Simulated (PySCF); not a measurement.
# The cost of calculations on C2H3I

C2H3I has 6 atoms, and is taken here as neutral and with spin multiplicity 1. A run at the PBE0-D3(BJ)/ma-def2-TZVP level (142 basis functions) took 3.3 s in PySCF, on 1 thread of an Arm Neoverse V1. Every run below took under a minute.

Neighbour distances: C–C 1.32 Å, C–H 1.10 to 1.11 Å. No bond of normal length joins C2H3 and I, which come within 2.97 Å. Single points, run with PySCF 2.14.0 (with in-house routines). Settings: ma-def2-TZVP (142 functions); density fitting; core potential. Each run used 1 thread of an Arm Neoverse V1.

| Method | Energy (hartree) | HOMO–LUMO gap (eV) | Dipole (D) | Wall time |
| --- | --- | --- | --- | --- |
| BP86-D3(BJ) | −375.79927 | 1.26 | 3.31 | 8.6 s |
| PBE-D3(BJ) | −375.53984 | 1.27 | 3.26 | 8.2 s |
| TPSS-D3(BJ) | −375.56655 | 1.39 | 3.35 | 13 s |
| PBE0-D3(BJ) | −375.56032 | 3.11 | 3.47 | 3.3 s |

On like hardware and at like settings, PBE0-D3(BJ) took about 0.40 times as long as PBE-D3(BJ). A ratio under one can come from fewer iterations or a quieter host. No ratio to PBE-D3(BJ) is drawn for TPSS-D3(BJ), since the runs differ in settings.

Times are wall-clock times, each measured once on a shared host, where other jobs can slow it. The results hold for the settings shown, and need not be converged.
